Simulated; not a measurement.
# C2H5S: results and run times by method

C2H5S has 8 atoms, and is taken here with a charge of −1 and with spin multiplicity 1. A run at the CCSD(T)/def2-TZVPPD level (210 basis functions) needed 65 s, on 2 threads of an Arm Neoverse V1. Every run below took under five minutes.

Neighbour distances include: C–S 1.78 Å, C–C 1.35 Å, S–H 1.35 Å, C–H 1.09 to 1.10 Å. No bond of normal length joins C2H3S and H2, which come within 2.25 Å. Single points, computed with an electronic-structure code. Settings: def2-TZVPPD (210 functions). Each run used 2 threads of an Arm Neoverse V1.
- PBE-D4: 2.6 s; energy −477.09938 hartree
- r²SCAN-D4: 5.0 s; energy −477.29566 hartree
- B3LYP-D4: 3.5 s; energy −477.41242 hartree
- PBE0-D4: 3.4 s; energy −477.13480 hartree, HOMO–LUMO gap 3.84 eV
- ωB97M-V: 11 s; energy −477.30016 hartree
- CCSD(T) (7 frozen orbitals): 65 s; energy −476.72398 hartree, correlation energy −0.62135 hartree

At the same numerical settings on the same kind of machine, r²SCAN-D4 took about 1.9 times as long as PBE-D4, ωB97M-V about 4.1 times and CCSD(T) about 25 times.

The CCSD(T) run was launched with `dft run in.yaml --threads 2 --pin off --events-out ev --progress --plain --max-ram 4352MiB`.

Times are wall-clock times, each measured once on a host shared with other jobs, which makes it rough. The program was a development build of December 2026, and later builds may differ in speed. Unless noted, its times include a search for a lower state from other starts. Results belong to these settings; their convergence is not shown here.
